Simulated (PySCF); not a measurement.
# C5H10NO at 2 levels of theory: results, times and hardware

C5H10NO (SMILES CN=CCCC[O-]) has 17 atoms, and is taken here with a charge of −1 and with spin multiplicity 1. A run at the M06-2X/ma-def2-SVP level (176 basis functions) took 48 s in PySCF, on 1 thread of an Intel Xeon at 2.7 GHz.

Neighbour distances: C–O 1.31 Å, C–N 1.28 to 1.44 Å, C–C 1.47 to 1.57 Å, C–H 1.10 to 1.15 Å. Single points, run with PySCF 2.14.0 (with in-house routines). Settings: density fitting. Each one ran with 1 thread of an Intel Xeon at 2.7 GHz.

| Method | Basis | Energy (hartree) | HOMO–LUMO gap (eV) | Wall time |
| --- | --- | --- | --- | --- |
| r²SCAN-D3(BJ) | pcseg-1 (148 functions) | −326.23341 | 2.43 | 34 s |
| M06-2X | ma-def2-SVP (176 functions) | −326.09983 | 5.32 | 48 s |

No cost ratio is given, since the runs differ in settings. The highest filled level lies above zero in at least one run, where the extra charge is then held only by the finite basis.

Each time is the wall time of a single run on a shared host, where other jobs can slow it. Results belong to these settings; their convergence is not shown here.
